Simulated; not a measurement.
# BHSO at 6 levels of theory: results, times and hardware

BHSO (SMILES O=BS) has 4 atoms, and is taken here as neutral and with spin multiplicity 1. A run at the CCSD(T)/def2-TZVPP level (118 basis functions) finished in 4.4 s, on 2 threads of an Arm Neoverse N1. Every run below took under ten seconds.

Neighbour distances: B–S 1.77 Å, B–O 1.20 Å, S–H 1.35 Å. Single points, computed with an electronic-structure code. Settings: def2-TZVPP (118 functions). Hardware for each run: 2 threads of an Arm Neoverse N1.

| Method | Energy (hartree) | Correlation energy (hartree) | HOMO–LUMO gap (eV) | Wall time | Notes |
| --- | --- | --- | --- | --- | --- |
| PBE-D4 | −498.70271 | – | – | 1.2 s |  |
| r²SCAN-D4 | −498.90704 | – | – | 2.9 s |  |
| B3LYP-D4 | −499.01432 | – | – | 1.5 s |  |
| PBE0-D4 | −498.73278 | – | 7.83 | 1.5 s |  |
| ωB97M-V | −498.93774 | – | – | 5.5 s |  |
| CCSD(T) | −498.32031 | −0.53831 | – | 4.4 s | 7 frozen orbitals |

With matching settings and hardware, r²SCAN-D4 took about 2.4 times as long as PBE-D4, ωB97M-V about 4.6 times and CCSD(T) about 3.6 times.

The CCSD(T) run was launched with `dft run in.yaml --threads 2 --pin off --events-out ev --progress --plain --max-ram 4352MiB`.

Times are wall-clock times, each measured once on a host shared with other jobs, which makes it rough. The program was a development build of December 2026, and later builds may differ in speed. Unless noted, its times include a search for a lower state from other starts. Results belong to these settings; their convergence is not shown here.
